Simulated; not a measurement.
CH5FGa2: results and run times by method

CH5FGa2 has 9 atoms, and is taken here as neutral and with spin multiplicity 1. A run at the CCSD(T)/def2-TZVPP level (228 basis functions) needed 3.2 min, on 4 threads of an Arm Neoverse V1. Every run below took under five minutes.

Neighbour distances include: Ga–Ga 2.87 Å, Ga–F 1.86 to 2.19 Å, Ga–C 1.92 to 2.02 Å, Ga–H 1.55 to 1.57 Å. Single points, computed with an electronic-structure code. Each one ran with 4 threads of an Arm Neoverse V1.

Method      Basis                       Energy (hartree)  Correlation energy (hartree)  HOMO–LUMO gap (eV)  Dipole (D)  Wall time  Notes
LDA         def2-TZVPP (228 functions)  −3983.67064       –                             3.79                –           1.4 s
revPBE-D4   def2-TZVPP (228 functions)  −3990.44609       –                             3.97                –           2.3 s
B97M-V      def2-TZVPP (228 functions)  −3989.99230       –                             4.25                –           12 s
r²SCAN-D4   def2-TZVPP (228 functions)  −3990.67555       –                             4.43                3.46        6.0 s      also forces
HSE06-D4    def2-TZVPP (228 functions)  −3990.10135       –                             5.08                –           4.1 s
PBE0-D4     def2-TZVPP (228 functions)  −3990.10982       –                             5.85                –           3.6 s
r²SCAN0-D4  def2-TZVPP (228 functions)  −3990.60514       –                             6.18                –           7.0 s
B2PLYP      def2-TZVPP (228 functions)  −3989.93655       –                             –                   –           6.5 s      20 frozen orbitals
MP2         def2-QZVPP (442 functions)  −3988.31857       −1.42522                      –                   –           24 s       20 frozen orbitals
RPA@PBE     def2-TZVPP (228 functions)  −3988.12761       −1.40865                      –                   –           4.8 s      20 frozen orbitals
CCSD(T)     def2-TZVPP (228 functions)  −3987.74849       −0.94225                      –                   –           3.2 min    20 frozen orbitals

On like hardware and at like settings, B2PLYP/def2-TZVPP took about 4.7 times as long as LDA/def2-TZVPP, RPA@PBE/def2-TZVPP about 3.4 times and CCSD(T)/def2-TZVPP about 140 times. No ratio to LDA/def2-TZVPP is drawn for r²SCAN-D4/def2-TZVPP or MP2/def2-QZVPP, since the runs differ in settings.

The CCSD(T)/def2-TZVPP run was launched with:
    dft run in.yaml --threads 4 --pin off --events-out ev --progress --plain --max-ram 10444MiB

Each time is the wall time of a single run on a shared host, where other jobs can slow it. The times of the program are those of a development build of December 2026. Unless noted, its times include a search for a lower state from other starts. The results hold for the settings shown, and need not be converged.
